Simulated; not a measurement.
# Si2H3ClF: results and run times by method

Si2H3ClF (SMILES F[SiH2][SiH]Cl) has 7 atoms, and is taken here as neutral and with spin multiplicity 2. A run at the CCSD(T)/def2-SVP level (83 basis functions) needed 7.8 s, on 1 thread of an Intel Xeon 6975P-C (Granite Rapids). Every run below took under ten seconds.

Neighbour distances: Si–Cl 2.08 Å, Si–Si 2.34 Å, Si–F 1.63 Å, Si–H 1.49 to 1.50 Å. Single points, computed with an electronic-structure code. Settings: unrestricted. Each run used 1 thread of an Intel Xeon 6975P-C (Granite Rapids).

| Method | Basis | Energy (hartree) | Correlation energy (hartree) | Wall time | Notes |
| --- | --- | --- | --- | --- | --- |
| MP2 | def2-TZVPP (199 functions) | −1139.36145 | −0.65596 | 5.4 s | 16 frozen orbitals |
| CCSD(T) | def2-SVP (83 functions) | −1138.75018 | −0.54627 | 7.8 s | 16 frozen orbitals |

No cost ratio is given, since the runs differ in settings.

Another geometry was used too. Neighbour distances: Si–Cl 2.05 Å, Si–Si 2.28 Å, Si–F 1.61 Å, Si–H 1.46 to 1.47 Å. Single point, run with an electronic-structure code. Settings: def2-SVP (83 functions); unrestricted; no search from other starts. r²SCAN-D4 took 2.1 s on 1 thread of an Intel Xeon 6975P-C (Granite Rapids). Result: energy −1140.34533 hartree.

The CCSD(T)/def2-SVP run was launched with `dft run input.yaml --threads 1 --pin off --max-ram 2610MiB --events-out events.jsonl --progress --plain --runs-dir runs`.

Each time is the wall time of a single run on a host shared with other jobs, which makes it rough. The times of the program are those of a development build of December 2026. Unless noted, its times include a search for a lower state from other starts. Results belong to these settings; their convergence is not shown here.
